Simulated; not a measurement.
# The cost of calculations on C2H2AlLiO

C2H2AlLiO has 7 atoms, and is taken here as neutral and with spin multiplicity 1. A run at the r²SCAN-D4/def2-SVP level (79 basis functions) took 2.4 s, on 2 threads of an Intel Xeon at 2.5 GHz (Skylake/Cascade Lake). Every run below took under ten seconds.

Neighbour distances: Al–O 1.63 Å, C–C 1.20 Å, Li–O 1.60 Å, C–H 1.05 Å. No bond of normal length joins C2H2 and LiAlO, which come within 2.89 Å. Single points, run with an electronic-structure code. Each one ran with 2 threads of an Intel Xeon at 2.5 GHz (Skylake/Cascade Lake).

| Method | Basis | Energy (hartree) | HOMO–LUMO gap (eV) | Wall time | Notes |
| --- | --- | --- | --- | --- | --- |
| r²SCAN-D4 | def2-SVP (79 functions) | −402.24017 | 2.80 | 2.4 s | no search from other starts |
| HF | STO-3G (31 functions) | −396.07827 | – | 0.49 s |  |

No cost ratio is given, since the runs differ in settings.

The r²SCAN-D4/def2-SVP run was launched with `dft run input.yaml --threads 2 --pin off --max-ram 4350MiB --events-out events.jsonl --progress --plain --runs-dir runs`.

Times are wall-clock times, each measured once on a shared host, where other jobs can slow it. The program was a development build of December 2026, and later builds may differ in speed. Unless noted, its times include a search for a lower state from other starts. The results hold for the settings shown, and need not be converged.
